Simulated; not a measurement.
# CH5GeS: results and run times by method

CH5GeS (SMILES [CH3][GeH][SH]) has 8 atoms, and is taken here as neutral and with spin multiplicity 2. A run at the CCSD(T)/def2-TZVPP level (191 basis functions) needed 3.1 min, on 4 threads of an Arm Neoverse V1.

Neighbour distances include: Ge–S 2.23 Å, Ge–C 1.97 Å, Ge–H 1.55 Å, S–H 1.34 Å. Single points, computed with an electronic-structure code. Settings: unrestricted. Each one ran with 4 threads of an Arm Neoverse V1.

| Method | Basis | Energy (hartree) | Correlation energy (hartree) | Dipole (D) | Wall time | Notes |
| --- | --- | --- | --- | --- | --- | --- |
| BLYP-D4 | def2-TZVPP (191 functions) | −2516.36892 | – | – | 2.5 s |  |
| revPBE-D4 | def2-TZVPP (191 functions) | −2516.10488 | – | – | 2.4 s |  |
| B97M-V | def2-TZVPP (191 functions) | −2515.84146 | – | – | 11 s |  |
| r²SCAN-D4 | def2-TZVPP (191 functions) | −2516.27189 | – | 1.87 | 6.5 s | also forces |
| BHLYP-D4 | def2-TZVPP (191 functions) | −2516.28849 | – | – | 3.7 s |  |
| HSE06-D4 | def2-TZVPP (191 functions) | −2515.87456 | – | – | 3.9 s |  |
| PBE0-D4 | def2-TZVPP (191 functions) | −2515.88434 | – | – | 3.6 s |  |
| PBE-QIDH | def2-TZVPP (191 functions) | −2515.45919 | – | – | 4.8 s | 15 frozen orbitals |
| MP2 | def2-QZVPP (366 functions) | −2514.64927 | −0.88571 | – | 20 s | 15 frozen orbitals |
| RPA@PBE | def2-TZVPP (191 functions) | −2514.65978 | −1.00496 | – | 4.3 s | 15 frozen orbitals |
| CCSD(T) | def2-TZVPP (191 functions) | −2514.36764 | −0.65928 | – | 3.1 min | 15 frozen orbitals |

No ratio to BLYP-D4/def2-TZVPP is drawn for the higher levels, because of different settings or searches for a lower state.

The CCSD(T)/def2-TZVPP run was launched with `dft run in.yaml --threads 4 --pin off --events-out ev --progress --plain --max-ram 10444MiB`.

Each time is the wall time of a single run on a shared host, where other jobs can slow it. The program was a development build of December 2026, and later builds may differ in speed. Unless noted, its times include a search for a lower state from other starts. Results belong to these settings; their convergence is not shown here.
